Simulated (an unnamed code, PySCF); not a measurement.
# How long does CCSD(T) take for C3H10N?

C3H10N has 14 atoms, and is taken here with a charge of +1 and with spin multiplicity 1. A run at the CCSD(T)/def2-TZVP level (184 basis functions) needed 10 min in PySCF, on 2 threads of an Arm Neoverse V2.

Neighbour distances: C–N 1.49 Å, N–H 1.02 Å, C–H 1.09 Å. Single points, computed with PySCF 2.14.0. Settings: density fitting. Hardware for each run: 2 threads of an Arm Neoverse V2.

| Method | Basis | Energy (hartree) | Correlation energy (hartree) | HOMO–LUMO gap (eV) | Wall time | Notes |
| --- | --- | --- | --- | --- | --- | --- |
| PBE-D4 | def2-TZVPP (264 functions) | −174.67160 | – | 9.38 | 23 s |  |
| SVWN5 | def2-TZVPP (264 functions) | −173.30560 | – | 9.17 | 20 s |  |
| r²SCAN-D4 | def2-TZVPP (264 functions) | −174.80203 | – | 10.41 | 59 s |  |
| B3LYP-D4 | def2-TZVPP (264 functions) | −174.93296 | – | 11.29 | 24 s |  |
| PBE0-D4 | def2-TZVPP (264 functions) | −174.70244 | – | 11.85 | 24 s |  |
| ωB97M-V | def2-TZVPP (264 functions) | −174.80590 | – | 15.76 | 1.8 min |  |
| B2PLYP | def2-TZVPP (264 functions) | −174.74758 | – | – | 25 s | 4 frozen orbitals |
| MP2 | def2-TZVPP (264 functions) | −174.46436 | −0.74184 | – | 4.2 s | 4 frozen orbitals |
| CCSD(T) | def2-TZVP (184 functions) | −174.51470 | −0.79634 | – | 10 min | 4 frozen orbitals |

With matching settings and hardware, ωB97M-V/def2-TZVPP took about 4.6 times as long as PBE-D4/def2-TZVPP, B2PLYP/def2-TZVPP about 1.1 times and MP2/def2-TZVPP about 0.18 times. A ratio under one can come from fewer iterations or a quieter host. No ratio to PBE-D4/def2-TZVPP is drawn for CCSD(T)/def2-TZVP, since the runs differ in settings.

Neighbour distances: C–N 1.49 Å, N–H 1.02 Å, C–H 1.09 Å. Single points, run with the unnamed code. Settings: cc-pVDZ (106 functions). Each run used 1 thread of an Intel Xeon 6975P-C (Granite Rapids).

| Method | Energy (hartree) | Correlation energy (hartree) | HOMO–LUMO gap (eV) | Notes |
| --- | --- | --- | --- | --- |
| SVWN5 | −173.22989 | – | 9.40 |  |
| r²SCAN | −174.73830 | – | 10.63 |  |
| HF | −173.66599 | – | 19.28 |  |
| PBE0 | −174.63651 | – | 12.21 |  |
| MP2 | −174.27293 | −0.60694 | – | 4 frozen orbitals |
| CCSD(T) | −174.35078 | −0.68480 | – | 4 frozen orbitals |

MP2 gives 89 % of the correlation energy of CCSD(T).

The CCSD(T)/def2-TZVP run was launched with `python input.py`.

Each time is the wall time of a single run on a shared host, where other jobs can slow it. The results hold for the settings shown, and need not be converged.
